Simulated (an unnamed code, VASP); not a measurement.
# Timings for TlS: PBEsol and r²SCAN

The system is a crystal of composition TlS. A relaxation of cell and atoms at the r²SCAN+rVV10 level (4 atoms, 6×6×4 k mesh) took 36 s in the unnamed code, on 2 threads of an Arm Neoverse V2.

Starting cell: 4 atoms, space group P6_3mc, edges of 4.458, 4.458 and 7.384 Å, angles of 90°, 90° and 120°, 31.76 Å³ per atom. Relaxation of cell and atoms, run with the unnamed code. Settings: plane waves to 500 eV with PAW; a 6×6×4 k mesh; no spin polarisation. r²SCAN+rVV10 took 36 s on 2 threads of an Arm Neoverse V2. Result: relaxed volume 32.04 Å³/atom, no gap.

The cell is the same as at the start above. Single point with forces and stress, run with VASP 6.6.1. Settings: plane waves to 500 eV with PAW (S, Tl_d); a 6×6×4 k mesh; no spin polarisation; PBEsol. Result: no gap, pressure 0.0 GPa.

The r²SCAN+rVV10 run was launched with `dft run input.yaml --threads 2 --pin off --max-ram 2211MiB --backend cpu --events-out ev --progress --plain --runs-dir out`.

Each time is the wall time of a single run on a shared host, where other jobs can slow it. The times of the unnamed code are those of a development build of December 2026. The results hold for the settings shown, and need not be converged.
